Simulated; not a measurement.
# CaCuSb: results and run times by method

The system is a crystal of composition CaCuSb. A run at the r²SCAN level (6 atoms, 9×9×6 k mesh) took 3.8 min, on 1 thread of an Arm Neoverse V2.

Cell: 6 atoms, space group P6_3/mmc, edges of 4.469, 4.469 and 8.232 Å, angles of 90°, 90° and 120°, 23.74 Å³ per atom. Single points with forces, stress, bands on a path, DOS, Bader charges, populations and fields on a grid, run with an electronic-structure code. Settings: a 9×9×6 k mesh; no spin polarisation. Each one ran with 1 thread of an Arm Neoverse V2.
- LDA (plane waves to 420 eV with PAW): 2.5 min; no gap, pressure −5.2 GPa
- PBE (plane waves to 420 eV with PAW): 2.5 min; no gap, pressure 0.0 GPa
- r²SCAN (plane waves to 500 eV with PAW): 3.8 min; no gap, pressure −1.1 GPa

No ratio to PBE is drawn for r²SCAN, since the runs differ in settings.

The r²SCAN run was launched with `dft run input.yaml --threads 1 --pin off --max-ram 2560MiB --backend cpu --events-out ev --progress --plain --runs-dir out`.

Times are wall-clock times, each measured once on a host shared with other jobs, which makes it rough. The times of the program are those of a development build of December 2026. Results belong to these settings; their convergence is not shown here.
